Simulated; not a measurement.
# In10As10H28: results and run times by method

In10As10H28 has 48 atoms, and is taken here as neutral and with spin multiplicity 1. A run at the PBE0-D4/def2-TZVP level (1148 basis functions) took 13 s, on one NVIDIA H100 GPU and 11 threads of an AMD EPYC 7R13 (Zen 3), building on an earlier run. Every run below took under a minute.

Neighbour distances: In–As 2.61 to 2.74 Å, In–H 1.72 to 1.74 Å, As–H 1.51 to 1.52 Å. Single points, run with an electronic-structure code. Settings: def2-TZVP (1148 functions); no search from other starts; density fitting; core potential; started from an earlier run. Each one ran with one NVIDIA H100 GPU and 11 threads of an AMD EPYC 7R13 (Zen 3).
- PBE-D4 (also forces): 11 s; energy −24274.07332 hartree, HOMO–LUMO gap 3.16 eV, dipole 4.81 D
- r²SCAN-D4 (also forces): 11 s; energy −24278.04972 hartree, HOMO–LUMO gap 3.57 eV, dipole 5.09 D
- PBE0-D4: 13 s; energy −24274.76149 hartree, HOMO–LUMO gap 4.76 eV

No ratio to PBE-D4 is drawn for r²SCAN-D4 or PBE0-D4, because of different settings or a start from an earlier run.

The PBE0-D4 run was launched with `dft run in.yaml --threads 11 --pin off --events-out ev --progress --plain --max-ram 174080MiB --backend cuda --devices 0, --max-vram 75GiB`.

Times are wall-clock times, each measured once on a shared host, where other jobs can slow it. The program was a development build of December 2026, and later builds may differ in speed. Results belong to these settings; their convergence is not shown here.
